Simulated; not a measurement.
# What r²SCAN and CCSD(T) cost for KSiNH3F

KSiNH3F has 7 atoms, and is taken here as neutral and with spin multiplicity 1. A run at the CCSD(T)/def2-TZVP level (150 basis functions) took 41 s, on 2 threads of an Intel Xeon at 2.5 GHz (Skylake/Cascade Lake).

Neighbour distances include: K–Si 3.21 Å, K–F 2.56 Å, K–N 2.46 Å, Si–F 1.69 Å. Single points, computed with an electronic-structure code. Each one ran with 2 threads of an Intel Xeon at 2.5 GHz (Skylake/Cascade Lake).
- PBE0 (def2-TZVPD, 183 functions; also forces): 11 s; energy −1045.55168 hartree, HOMO–LUMO gap 4.19 eV, dipole 7.52 D
- CCSD(T) (def2-TZVP, 150 functions; 12 frozen orbitals): 41 s; energy −1044.71318 hartree, correlation energy −0.80486 hartree

No ratio is drawn from the two times, since the runs differ in settings.

Another geometry was used too. Neighbour distances include: K–Si 3.05 Å, K–F 2.27 Å, K–N 2.41 Å, Si–F 1.70 Å. Single point, run with an electronic-structure code. Settings: def2-SVP (85 functions); no search from other starts. r²SCAN-D4 took 3.9 s on 2 threads of an Intel Xeon at 2.5 GHz (Skylake/Cascade Lake). Result: energy −1045.48552 hartree.

The CCSD(T)/def2-TZVP run was launched with `dft run input.yaml --threads 2 --pin off --max-ram 4350MiB --events-out events.jsonl --progress --plain --runs-dir runs`.

Times are wall-clock times, each measured once on a shared host, where other jobs can slow it. The times of the program are those of a development build of December 2026. Unless noted, its times include a search for a lower state from other starts. The results hold for the settings shown, and need not be converged.
